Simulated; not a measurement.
# How long does CCSD(T) take for BGeSiH5Cl2?

BGeSiH5Cl2 (SMILES ClB(Cl)[SiH2][GeH3]) has 10 atoms, and is taken here as neutral and with spin multiplicity 1. A run at the CCSD(T)/def2-TZVPP level (275 basis functions) needed 4.8 s, on one NVIDIA H100 GPU and 2 threads of an AMD EPYC 7R13 (Zen 3). Every run below took under ten seconds.

Neighbour distances include: Ge–Si 2.39 Å, B–Cl 1.74 Å, B–Si 2.01 Å, Ge–H 1.54 Å. Single points, computed with an electronic-structure code. Hardware for each run: one NVIDIA H100 GPU and 2 threads of an AMD EPYC 7R13 (Zen 3).

| Method | Basis | Energy (hartree) | Correlation energy (hartree) | HOMO–LUMO gap (eV) | Dipole (D) | Wall time | Notes |
| --- | --- | --- | --- | --- | --- | --- | --- |
| PBE-D4 | def2-TZVPP (275 functions) | −3313.98923 | – | 3.80 | 0.49 | 1.9 s | also forces |
| r²SCAN-D4 | def2-TZVPP (275 functions) | −3314.75929 | – | 4.26 | 0.58 | 2.9 s | also forces |
| PBE0-D4 | def2-TZVPP (275 functions) | −3314.15497 | – | 5.78 | – | 2.6 s |  |
| ωB97M-V | def2-TZVPP (275 functions) | −3314.66075 | – | 9.78 | 0.55 | 3.4 s | also forces |
| ωB97X-V | def2-TZVPP (275 functions) | −3314.49272 | – | 10.15 | – | 2.4 s |  |
| B2PLYP | def2-TZVPP (275 functions) | −3314.08734 | – | – | – | 2.9 s | 25 frozen orbitals |
| MP2 | def2-QZVPP (506 functions) | −3312.26661 | −1.18048 | – | – | 4.2 s | 25 frozen orbitals |
| CCSD(T) | def2-TZVPP (275 functions) | −3311.97583 | −0.96672 | – | – | 4.8 s | 25 frozen orbitals |

No ratio to PBE-D4/def2-TZVPP is drawn for the higher levels, because of different settings or a GPU on a shared host.

The CCSD(T)/def2-TZVPP run was launched with `dft run in.yaml --threads 2 --pin off --events-out ev --progress --plain --max-ram 31744MiB --backend cuda --devices 0, --max-vram 18GiB`.

Each time is the wall time of a single run on a host shared with other jobs, which makes it rough. Other jobs may have used the GPU too. The times of the program are those of a development build of December 2026. Unless noted, its times include a search for a lower state from other starts. The results hold for the settings shown, and need not be converged.
